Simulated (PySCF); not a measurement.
# H3O at 8 levels of theory: results, times and hardware

H3O has 4 atoms, and is taken here with a charge of +1 and with spin multiplicity 1. A run at the CCSD(T)/aug-cc-pVTZ level (115 basis functions) took 15 s in PySCF, on 1 thread of an Intel Xeon Platinum 8488C (Sapphire Rapids). Every run below took under a minute.

Neighbour distances: O–H 0.96 Å. No bond of normal length joins H2O and H, which come within 2.63 Å. Single points, computed with PySCF 2.14.0 (with in-house routines).

| Method | Basis | Energy (hartree) | Correlation energy (hartree) | HOMO–LUMO gap (eV) | Wall time | Hardware | Notes |
| --- | --- | --- | --- | --- | --- | --- | --- |
| PBE-D3(BJ) | ma-def2-TZVP (53 functions) | −76.46193 | – | 1.32 | 1.1 s | 1 thread, Arm Neoverse N1 | density fitting |
| r²SCAN-D3(BJ) | ma-def2-TZVP (53 functions) | −76.49266 | – | 1.50 | 2.3 s | 1 thread, Arm Neoverse N1 | density fitting |
| HF | aug-cc-pVTZ (115 functions) | −76.09409 | – | 8.27 | 0.18 s | 1 thread, Intel Xeon Platinum 8488C (Sapphire Rapids) | density fitting |
| B3LYP-D3(BJ) | ma-def2-TZVP (53 functions) | −76.53384 | – | 2.58 | 0.61 s | 1 thread, Arm Neoverse N1 | density fitting |
| HSE06 | ma-def2-TZVP (53 functions) | −76.44955 | – | 2.17 | 1.3 s | 1 thread, Arm Neoverse N1 | density fitting |
| PBE0-D3(BJ) | aug-cc-pVTZ (115 functions) | −76.44463 | – | 2.98 | 1.2 s | 1 thread, Arm Neoverse N1 | density fitting |
| MP2 | aug-cc-pVTZ (115 functions) | −76.38304 | −0.28895 | – | 1.2 s | 1 thread, Intel Xeon Platinum 8488C (Sapphire Rapids) | 1 frozen orbital |
| CCSD(T) | aug-cc-pVTZ (115 functions) | −76.41023 | −0.31614 | – | 15 s | 1 thread, Intel Xeon Platinum 8488C (Sapphire Rapids) | 1 frozen orbital |

No ratio to PBE-D3(BJ)/ma-def2-TZVP is drawn for the higher levels, because of different hardware or settings or a very short run. MP2/aug-cc-pVTZ gives 91 % of the correlation energy of CCSD(T)/aug-cc-pVTZ. The T1 diagnostic reaches 0.094, so coupled cluster is less dependable here than usual.

Times are wall-clock times, each measured once on a host shared with other jobs, which makes it rough. The results hold for the settings shown, and need not be converged.
